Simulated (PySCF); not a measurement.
# What PBE and B3LYP cost for C4H7Al

C4H7Al (SMILES [AlH2][CH]1C2CC12) has 12 atoms, and is taken here as neutral and with spin multiplicity 1. An NMR calculation at the B3LYP/pcSseg-2 level (285 basis functions) took 18 s in PySCF, on 1 thread of an AMD EPYC 9R45 (Zen 5). Every run below took under a minute.

Neighbour distances: Al–C 1.95 Å, C–C 1.46 to 1.51 Å, Al–H 1.59 Å, C–H 1.09 to 1.10 Å. NMR calculations, run with PySCF 2.14.0 (with in-house routines). Settings: pcSseg-2 (285 functions); density fitting. Each run used 1 thread of an AMD EPYC 9R45 (Zen 5).

| Method | Mean C shielding (ppm) | Mean H shielding (ppm) | HOMO–LUMO gap (eV) | Wall time |
| --- | --- | --- | --- | --- |
| BP86 | 158.4 | 28.95 | 3.75 | 27 s |
| PBE | 158.9 | 28.90 | 3.71 | 27 s |
| B3LYP | 160.0 | 29.22 | 5.21 | 18 s |
| PBE0 | 165.2 | 29.05 | 5.63 | 17 s |
| mPW1PW91 | 164.4 | 29.12 | 5.66 | 17 s |

With matching settings and hardware, PBE0 took about 0.63 times as long as PBE. A ratio under one can come from fewer iterations or a quieter host.

Times are wall-clock times, each measured once on a host shared with other jobs, which makes it rough. Results belong to these settings; their convergence is not shown here.
